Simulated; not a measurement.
# The cost of calculations on CH3FO2

CH3FO2 (SMILES O.[H][O+]=[C-]F) has 7 atoms, and is taken here as neutral and with spin multiplicity 1. A run at the r²SCAN-D4/def2-SVP level (71 basis functions) took 5.0 s, on 1 thread of an Intel Xeon at 2.5 GHz (Skylake/Cascade Lake).

Neighbour distances: C–F 1.37 Å, C–O 1.25 Å, O–H 0.96 to 0.99 Å. No bond of normal length joins CHFO and H2O, which come within 1.78 Å. Single points, computed with an electronic-structure code. Each one ran with 1 thread of an Intel Xeon at 2.5 GHz (Skylake/Cascade Lake).
- r²SCAN-D4 (def2-SVP, 71 functions; no search from other starts): 5.0 s; energy −289.76367 hartree
- HF (STO-3G, 23 functions): 1.2 s; energy −284.75492 hartree

No ratio is drawn from the two times, since the runs differ in settings. A busy host probably lengthened the run of r²SCAN-D4/def2-SVP.

The r²SCAN-D4/def2-SVP run was launched with `dft run input.yaml --threads 1 --pin off --max-ram 2610MiB --events-out events.jsonl --progress --plain --runs-dir runs`.

Each time is the wall time of a single run on a host shared with other jobs, which makes it rough. The times of the program are those of a development build of December 2026. Unless noted, its times include a search for a lower state from other starts. Results belong to these settings; their convergence is not shown here.
